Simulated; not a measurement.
Timings for CrNH3O3: PBE, PBE0 and more

CrNH3O3 has 8 atoms, and is taken here with a charge of +1 and with spin multiplicity 2. A run at the PBE0-D4/def2-TZVP level (187 basis functions) needed 10 s, on 4 threads of an Arm Neoverse V2, building on an earlier run. Every run below took under a minute.

Neighbour distances: Cr–O 1.75 Å, Cr–N 1.50 Å, O–H 0.97 Å. Single points, run with an electronic-structure code. Settings: def2-TZVP (187 functions); unrestricted; no search from other starts; started from an earlier run. Each run used 4 threads of an Arm Neoverse V2.

Method     Energy (hartree)  Wall time
PBE-D4     −1326.03707       4.1 s
r²SCAN-D4  −1326.36164       43 s
PBE0-D4    −1325.94396       10 s

No ratio to PBE-D4 is drawn for r²SCAN-D4 or PBE0-D4, because of a start from an earlier run.

The PBE0-D4 run was launched with:
    dft run in.yaml --threads 4 --pin off --events-out ev --progress --plain --max-ram 3916MiB

Times are wall-clock times, each measured once on a shared host, where other jobs can slow it. The times of the program are those of a development build of December 2026. Results belong to these settings; their convergence is not shown here.
